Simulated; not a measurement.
# The cost of calculations on Ta2O5

The system is a crystal of composition Ta2O5. A relaxation of cell and atoms at the r²SCAN level (7 atoms, 6×6×6 k mesh) finished in 88 s, on 2 threads of an Intel Xeon 6975P-C (Granite Rapids).

Starting cell: 7 atoms, space group C2, edges of 4.026, 4.026 and 5.827 Å, angles of 111.5°, 111.5° and 80.6°, 11.67 Å³ per atom. Relaxations of cell and atoms, run with an electronic-structure code. Settings: no spin polarisation.
- PBE (plane waves to 420 eV with PAW; 6×6×6 mesh; also fields on a grid): 11 min on 2 threads of an Arm Neoverse V1; relaxed volume 18.55 Å³/atom, gap 3.26 eV
- PBEsol (plane waves to 420 eV with PAW; 8×8×6 mesh; also fields on a grid): 5.4 min on 2 threads of an Intel Xeon Platinum 8259CL (Cascade Lake); relaxed volume 10.96 Å³/atom, gap 2.40 eV
- r²SCAN (plane waves to 500 eV with PAW; 6×6×6 mesh): 88 s on 2 threads of an Intel Xeon 6975P-C (Granite Rapids); relaxed volume 11.22 Å³/atom, gap 2.87 eV

No ratio to PBE is drawn for r²SCAN, since the runs differ in hardware and settings.

The r²SCAN run was launched with `dft run input.yaml --threads 2 --pin off --max-ram 5120MiB --backend cpu --events-out ev --progress --plain --runs-dir out`.

Each time is the wall time of a single run on a host shared with other jobs, which makes it rough. The program was a development build of December 2026, and later builds may differ in speed. Gaps are read on the k mesh, which can miss the band edges. The results hold for the settings shown, and need not be converged.
